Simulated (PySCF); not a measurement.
# The cost of calculations on CH7Cl2NOSi2

CH7Cl2NOSi2 (SMILES CO[SiH](Cl)N[SiH2]Cl) has 14 atoms, and is taken here as neutral and with spin multiplicity 1. A run at the B3LYP/def2-SVP level (149 basis functions) needed 7.3 s in PySCF, on 1 thread of an Arm Neoverse V2. Every run below took under a minute.

Neighbour distances include: Si–Cl 2.00 to 2.01 Å, Si–O 1.61 Å, Si–N 1.73 Å, C–O 1.40 Å. NMR calculation, computed with PySCF 2.14.0 (with in-house routines). Settings: pcSseg-1 (182 functions); density fitting; continuum solvent, benzene. B97-2 took 20 s on 1 thread of an Arm Neoverse V2. Result: mean C shielding 134.1 ppm, mean H shielding 27.62 ppm, HOMO–LUMO gap 8.46 eV.

The geometry is the same as above. Single point, run with PySCF 2.14.0 (with in-house routines). Settings: def2-SVP (149 functions); density fitting; continuum solvent, benzene. B3LYP took 7.3 s on 1 thread of an Arm Neoverse V2. Result: energy −1671.32640 hartree, HOMO–LUMO gap 8.35 eV, dipole 1.36 D.

Each time is the wall time of a single run on a host shared with other jobs, which makes it rough. The results hold for the settings shown, and need not be converged.
